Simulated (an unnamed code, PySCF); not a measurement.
# The cost of calculations on C3H2F6

C3H2F6 (SMILES FC(F)(F)CC(F)(F)F) has 11 atoms, and is taken here as neutral and with spin multiplicity 1. A run at the CCSD(T)/def2-TZVPP level (307 basis functions) needed 13 s in the unnamed code, on one NVIDIA H100 GPU and 2 threads of an AMD EPYC 7R13 (Zen 3).

Neighbour distances: C–F 1.33 to 1.34 Å, C–C 1.51 Å, C–H 1.09 Å. Single points, computed with the unnamed code. Hardware for each run: one NVIDIA H100 GPU and 2 threads of an AMD EPYC 7R13 (Zen 3).

| Method | Basis | Energy (hartree) | Correlation energy (hartree) | HOMO–LUMO gap (eV) | Dipole (D) | Wall time | Notes |
| --- | --- | --- | --- | --- | --- | --- | --- |
| BLYP-D4 | def2-TZVPP (307 functions) | −714.84921 | – | 9.57 | – | 8.0 s |  |
| revPBE-D4 | def2-TZVPP (307 functions) | −714.70837 | – | 9.63 | – | 8.0 s |  |
| B97M-V | def2-TZVPP (307 functions) | −714.71537 | – | 10.46 | – | 10 s |  |
| r²SCAN-D4 | def2-TZVPP (307 functions) | −714.62636 | – | 10.76 | 1.88 | 8.0 s | also forces |
| HF | pcseg-2 (298 functions) | −711.70925 | – | – | 2.21 | 14 s | density fitting; also forces |
| HSE06-D4 | def2-TZVPP (307 functions) | −714.20485 | – | 11.57 | – | 6.0 s |  |
| PBE0-D4 | def2-TZVPP (307 functions) | −714.23482 | – | 12.35 | – | 7.5 s |  |
| r²SCANh-D4 | def2-TZVPP (307 functions) | −714.58789 | – | 11.74 | – | 6.0 s |  |
| PBE-QIDH | def2-TZVPP (307 functions) | −714.14055 | – | – | – | 6.5 s | 9 frozen orbitals |
| MP2 | def2-QZVPP (573 functions) | −713.91661 | −2.13966 | – | – | 11 s | 9 frozen orbitals |
| RPA@PBE | def2-TZVPP (307 functions) | −714.58075 | −2.94887 | – | – | 8.5 s | 9 frozen orbitals |
| CCSD(T) | def2-TZVPP (307 functions) | −713.78844 | −2.04181 | – | – | 13 s | 9 frozen orbitals |

No ratio to BLYP-D4/def2-TZVPP is drawn for the higher levels, because of different settings or a GPU on a shared host. A busy host probably lengthened these runs.

Neighbour distances: C–F 1.33 to 1.34 Å, C–C 1.51 Å, C–H 1.09 Å. NMR calculations, computed with PySCF 2.14.0 (with in-house routines). Settings: pcSseg-2 (352 functions); density fitting. Each one ran with 1 thread of an Arm Neoverse V2.

| Method | Mean C shielding (ppm) | Mean H shielding (ppm) | HOMO–LUMO gap (eV) |
| --- | --- | --- | --- |
| KT3 | 80.6 | 28.91 | 9.28 |
| ωB97X-D | 81.6 | 28.97 | 15.56 |

With matching settings and hardware, ωB97X-D took about as long as KT3.

The CCSD(T)/def2-TZVPP run was launched with `dft run in.yaml --threads 2 --pin off --events-out ev --progress --plain --max-ram 32768MiB --backend cuda --devices 0, --max-vram 18GiB`.

Each time is the wall time of a single run on a shared host, where other jobs can slow it. Other jobs may have used the GPU too. The times of the unnamed code are those of a development build of December 2026. Unless noted, its times include a search for a lower state from other starts. Results belong to these settings; their convergence is not shown here.
